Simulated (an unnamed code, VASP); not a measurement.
# Timings for HfH8S2O12: PBE and r²SCAN

The system is a periodic cell of composition HfH8S2O12. A run at the r²SCAN level (46 atoms, 4×4×4 k mesh) needed 13 min in VASP, on one NVIDIA H100 GPU and 4 MPI ranks on an AMD EPYC 7R13 (Zen 3).

Starting cell: 46 atoms, space group Fddd, edges of 14.178, 13.223 and 6.420 Å, angles of 84.9°, 68.3° and 26.8°, 8.96 Å³ per atom. Relaxation of the atoms, computed with the unnamed code. Further output: populations and field gradients. Settings: plane waves to 420 eV with PAW; a 4×4×4 k mesh; no spin polarisation; PBE. Result: gap 4.81 eV.

Cell: 46 atoms, space group Fddd, edges of 14.178, 13.223 and 6.420 Å, angles of 84.9°, 68.3° and 26.8°, 8.96 Å³ per atom. Single point with forces, stress and field gradients, run with VASP 6.6.1. Settings: plane waves to 580 eV with PAW (H, Hf_pv, O, S); a 4×4×4 k mesh; no spin polarisation. r²SCAN took 13 min on one NVIDIA H100 GPU and 4 MPI ranks on an AMD EPYC 7R13 (Zen 3). Result: gap 5.28 eV, pressure −4.3 GPa, largest force 0.877 eV/Å.

The forces show that the atoms are well away from equilibrium. The time of r²SCAN includes a first step with PBE, which took 4.8 min. A busy host probably lengthened the run of r²SCAN.

Each step of the r²SCAN run was launched with `mpirun -np 4 vasp_std > vasp.out`.

Times are wall-clock times, each measured once on a host shared with other jobs, which makes it rough. Other jobs may have used the GPU too. The unnamed code was a development build of December 2026. Gaps are read on the k mesh, which can miss the band edges. The results hold for the settings shown, and need not be converged.
